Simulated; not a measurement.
How long does CCSDT(Q) take for CrF?

CrF has 2 atoms, and is taken here as neutral and with spin multiplicity 4, which need not be its ground state. A run at the CCSDT(Q)/def2-TZVPP level (95 basis functions) took 2.2 min, on one NVIDIA H100 GPU and 2 threads of an AMD EPYC 7R13 (Zen 3).

Neighbour distances: Cr–F 1.76 Å. Single points, computed with an electronic-structure code. Settings: def2-TZVPP (95 functions).

Method    Energy (hartree)  Correlation energy (hartree)  Dipole (D)  Wall time  Hardware                                            Notes
PBE       −1144.00839       –                             –           11 s       1 × NVIDIA H100 + 2 threads, AMD EPYC 7R13 (Zen 3)  unrestricted
r²SCAN    −1144.26956       –                             2.73        10 s       1 × NVIDIA H100 + 2 threads, AMD EPYC 7R13 (Zen 3)  unrestricted; also forces
HF        −1142.83822       –                             –           8.0 s      1 thread, AMD EPYC 7R13 (Zen 3)                     unrestricted
B3LYP     −1144.36578       –                             –           2.9 s      1 × NVIDIA H100 + 2 threads, AMD EPYC 7R13 (Zen 3)  unrestricted
BHLYP     −1144.28558       –                             –           2.7 s      1 × NVIDIA H100 + 2 threads, AMD EPYC 7R13 (Zen 3)  unrestricted
PBE0      −1144.03025       –                             2.78        2.2 s      1 × NVIDIA H100 + 2 threads, AMD EPYC 7R13 (Zen 3)  unrestricted; also forces
B2PLYP    −1144.02119       –                             –           5.5 s      1 × NVIDIA H100 + 2 threads, AMD EPYC 7R13 (Zen 3)  10 frozen orbitals; unrestricted
RPA@PBE   −1143.37222       −0.62104                      –           7.0 s      1 × NVIDIA H100 + 2 threads, AMD EPYC 7R13 (Zen 3)  10 frozen orbitals; unrestricted
CCSDT(Q)  −1143.18163       −0.45015                      –           2.2 min    1 × NVIDIA H100 + 2 threads, AMD EPYC 7R13 (Zen 3)  10 frozen orbitals; restricted open-shell

No ratio to PBE is drawn for the higher levels, because of different settings or searches for a lower state. ⟨S²⟩ of the unrestricted determinant reaches 4.76, against 3.75 for a pure spin state. The T1 diagnostic reaches 0.090, so coupled cluster is less dependable here than usual.

The CCSDT(Q) run was launched with:
    dft run in.yaml --threads 2 --pin off --events-out ev --progress --plain --max-ram 16896MiB --backend cuda --devices 0, --max-vram 18GiB

Times are wall-clock times, each measured once on a host shared with other jobs, which makes it rough. Other jobs may have used the GPU too. The program was a development build of December 2026, and later builds may differ in speed. Unless noted, its times include a search for a lower state from other starts. Results belong to these settings; their convergence is not shown here.
